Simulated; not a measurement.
# The cost of calculations on CH2AlBSb

CH2AlBSb has 6 atoms, and is taken here as neutral and with spin multiplicity 2. A run at the r²SCAN-D4/def2-SVP level (82 basis functions) needed 11 s, on 1 thread of an AMD EPYC (Zen 3). Every run below took under a minute.

Neighbour distances include: Al–Sb 2.59 Å, C–Sb 2.61 Å, B–Sb 2.76 Å, Al–C 1.90 Å. Single points, computed with an electronic-structure code. Settings: unrestricted. Each one ran with 1 thread of an AMD EPYC (Zen 3).
- r²SCAN-D4 (def2-SVP, 82 functions; no search from other starts; core potential): 11 s; energy −546.66904 hartree
- HF (STO-3G, 48 functions): 9.3 s; energy −6553.21762 hartree

No cost ratio is given, since the runs differ in settings.

The r²SCAN-D4/def2-SVP run was launched with `dft run input.yaml --threads 1 --pin off --max-ram 2610MiB --events-out events.jsonl --progress --plain --runs-dir runs`.

Each time is the wall time of a single run on a shared host, where other jobs can slow it. The times of the program are those of a development build of December 2026. Unless noted, its times include a search for a lower state from other starts. Results belong to these settings; their convergence is not shown here.
